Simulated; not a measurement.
# BN3H8O: results and run times by method

BN3H8O has 13 atoms, and is taken here as neutral and with spin multiplicity 1. A geometry optimisation at the B3LYP-D4/def2-SVP level (110 basis functions) finished in 21 s, on 4 threads of an Arm Neoverse V1. Every run below took under a minute.

Neighbour distances at the start: B–N 1.42 to 1.50 Å, O–H 0.97 to 0.98 Å, N–H 1.01 Å. No bond of normal length joins BN3H6 and H2O, which come within 2.08 Å. Geometry optimisation, run with an electronic-structure code. Settings: def2-SVP (110 functions). B3LYP-D4 took 21 s on 4 threads of an Arm Neoverse V1. Result: energy −269.08745 hartree, dipole 3.39 D.

Neighbour distances at the start: B–N 1.42 to 1.50 Å, O–H 0.95 to 0.97 Å, N–H 1.00 Å. No bond of normal length joins BN3H6 and H2O, which come within 2.26 Å. Geometry optimisation, computed with an electronic-structure code. Settings: 6-31G* (91 functions). HF took 22 s on 1 thread of an Arm Neoverse V2. Result: energy −267.65840 hartree, dipole 3.75 D.

The B3LYP-D4/def2-SVP run was launched with `dft run input.yaml --threads 4 --pin off --max-ram 5120MiB --backend cpu --events-out ev --progress --plain --runs-dir out`.

Times are wall-clock times, each measured once on a host shared with other jobs, which makes it rough. The times of the program are those of a development build of December 2026. Unless noted, its times include a search for a lower state from other starts. The results hold for the settings shown, and need not be converged.
